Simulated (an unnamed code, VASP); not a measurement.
# Timings for Zn6Si24S6: HSE06 and more

The system is an interface cell of composition Zn6Si24S6. A run at the HSE06 level (36 atoms, 4×3×1 k mesh) needed 45 s in the unnamed code, on one NVIDIA H100 GPU and 4 threads of an AMD EPYC 7R13 (Zen 3).

Cell: 36 atoms, edges of 3.842, 5.433 and 34.330 Å, angles of 90°. Single points with forces, populations and analysis of states, computed with the unnamed code. Settings: a 4×3×1 k mesh; no spin polarisation. Hardware for each run: one NVIDIA H100 GPU and 4 threads of an AMD EPYC 7R13 (Zen 3).

| Method | Basis | Gap (eV) | Largest force (eV/Å) | Wall time |
| --- | --- | --- | --- | --- |
| r²SCAN | PAW, 500 eV | 0.97 | 0.103 | 5.1 s |
| HSE06 | PAW, 420 eV | 1.38 | 0.262 | 45 s |

No ratio is drawn from the two times, since the runs differ in settings.

The cell is the same as above. Single point with forces, stress and fields on a grid, computed with VASP 6.6.1. Settings: plane waves to 400 eV with PAW (S, Si, Zn); a 6×4×1 k mesh; no spin polarisation. PBEsol result: gap 0.65 eV, largest force 0.021 eV/Å.

The HSE06 run was launched with `dft run in.yaml --threads 4 --pin off --max-ram 42750MiB --runs-dir r --events-out ev --progress --plain --backend cuda --devices 0, --max-vram 37GiB`.

Each time is the wall time of a single run on a shared host, where other jobs can slow it. Other jobs may have used the GPU too. The unnamed code was a development build of December 2026, and later builds may differ in speed. Gaps lie between the cell's highest filled and lowest empty level on the k mesh. Results belong to these settings; their convergence is not shown here.
